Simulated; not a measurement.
CHBClI at 5 levels of theory: results, times and hardware

CHBClI has 5 atoms, and is taken here as neutral and with spin multiplicity 1. A run at the B3LYP-D4/def2-TZVPP level (168 basis functions) took 4.0 s, on 2 threads of an Arm Neoverse V1. Every run below took under a minute.

Neighbour distances: I–Cl 2.75 Å, B–Cl 1.67 Å, B–C 1.34 Å, C–H 1.07 Å. Single points, run with an electronic-structure code. Settings: def2-TZVPP (168 functions); core potential. Each run used 2 threads of an Arm Neoverse V1.

Method     Energy (hartree)  HOMO–LUMO gap (eV)  Wall time
PBE-D4     −821.08907        –                   4.5 s
r²SCAN-D4  −821.41105        –                   10 s
B3LYP-D4   −821.48700        –                   4.0 s
PBE0-D4    −821.13496        1.80                4.3 s
ωB97M-V    −821.26802        –                   28 s

At the same numerical settings on the same kind of machine, r²SCAN-D4 took about 2.2 times as long as PBE-D4, and ωB97M-V about 6.1 times.

The B3LYP-D4 run was launched with:
    dft run in.yaml --threads 2 --pin off --events-out ev --progress --plain --max-ram 4352MiB

Times are wall-clock times, each measured once on a host shared with other jobs, which makes it rough. The times of the program are those of a development build of December 2026. Unless noted, its times include a search for a lower state from other starts. The results hold for the settings shown, and need not be converged.
